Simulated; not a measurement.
# C6H18N4W at 3 levels of theory: results, times and hardware

C6H18N4W has 29 atoms, and is taken here with a charge of +1 and with spin multiplicity 2. A run at the PBE0-D4/def2-TZVP level (458 basis functions) needed 9.1 s, on one NVIDIA H100 GPU and 2 threads of an AMD EPYC 7R13 (Zen 3).

Neighbour distances: W–N 1.69 to 1.98 Å, C–N 1.45 Å, C–H 1.10 to 1.12 Å. Single points, run with an electronic-structure code. Settings: def2-TZVP (458 functions); unrestricted; no search from other starts; density fitting; core potential. Each run used one NVIDIA H100 GPU and 2 threads of an AMD EPYC 7R13 (Zen 3).
- PBE-D4 (started from an earlier run): 3.8 s; energy −525.05740 hartree
- PBE0-D4: 9.1 s; energy −525.01633 hartree
- ωB97X-V (started from an earlier run): 11 s; energy −525.36644 hartree

No ratio to PBE-D4 is drawn for PBE0-D4 or ωB97X-V, because of different settings or a start from an earlier run. A busy host probably lengthened the run of PBE0-D4.

The PBE0-D4 run was launched with `dft run in.yaml --threads 2 --pin off --events-out ev --progress --plain --max-ram 20480MiB --backend cuda --devices 0, --max-vram 18GiB`.

Times are wall-clock times, each measured once on a shared host, where other jobs can slow it. Other jobs may have used the GPU too. The program was a development build of December 2026, and later builds may differ in speed. The results hold for the settings shown, and need not be converged.
